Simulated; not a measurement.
C2H7GaSi: results and run times by method

C2H7GaSi has 11 atoms, and is taken here as neutral and with spin multiplicity 1. A run at the CCSD(T)/def2-TZVPP level (250 basis functions) took 2.6 min, on 4 threads of an Arm Neoverse V1. Every run below took under five minutes.

Neighbour distances include: Ga–Si 2.54 Å, Ga–C 2.24 Å, C–C 1.38 Å, Si–H 1.49 to 1.50 Å. Single points, run with an electronic-structure code. Hardware for each run: 4 threads of an Arm Neoverse V1.

Method     Basis                       Energy (hartree)  Correlation energy (hartree)  HOMO–LUMO gap (eV)  Dipole (D)  Wall time  Notes
PBE-D4     def2-TZVPP (250 functions)  −2294.21185       –                             2.49                2.02        2.9 s      also forces
r²SCAN-D4  def2-TZVPP (250 functions)  −2294.66936       –                             2.78                2.08        6.0 s      also forces
PBE0-D4    def2-TZVPP (250 functions)  −2294.28671       –                             4.02                –           3.6 s
ωB97M-V    def2-TZVPP (250 functions)  −2294.57209       –                             7.57                2.32        14 s       also forces
ωB97X-V    def2-TZVPP (250 functions)  −2294.49972       –                             7.84                –           9.0 s
B2PLYP     def2-TZVPP (250 functions)  −2294.18884       –                             –                   –           7.5 s      16 frozen orbitals
MP2        def2-QZVPP (483 functions)  −2292.99549       −0.98112                      –                   –           36 s       16 frozen orbitals
CCSD(T)    def2-TZVPP (250 functions)  −2292.73734       −0.77522                      –                   –           2.6 min    16 frozen orbitals

On like hardware and at like settings, r²SCAN-D4/def2-TZVPP took about 2.1 times as long as PBE-D4/def2-TZVPP, and ωB97M-V/def2-TZVPP about 4.9 times. No ratio to PBE-D4/def2-TZVPP is drawn for the other higher levels, since the runs differ in settings.

The CCSD(T)/def2-TZVPP run was launched with:
    dft run in.yaml --threads 4 --pin off --events-out ev --progress --plain --max-ram 10444MiB

Times are wall-clock times, each measured once on a shared host, where other jobs can slow it. The times of the program are those of a development build of December 2026. Unless noted, its times include a search for a lower state from other starts. Results belong to these settings; their convergence is not shown here.
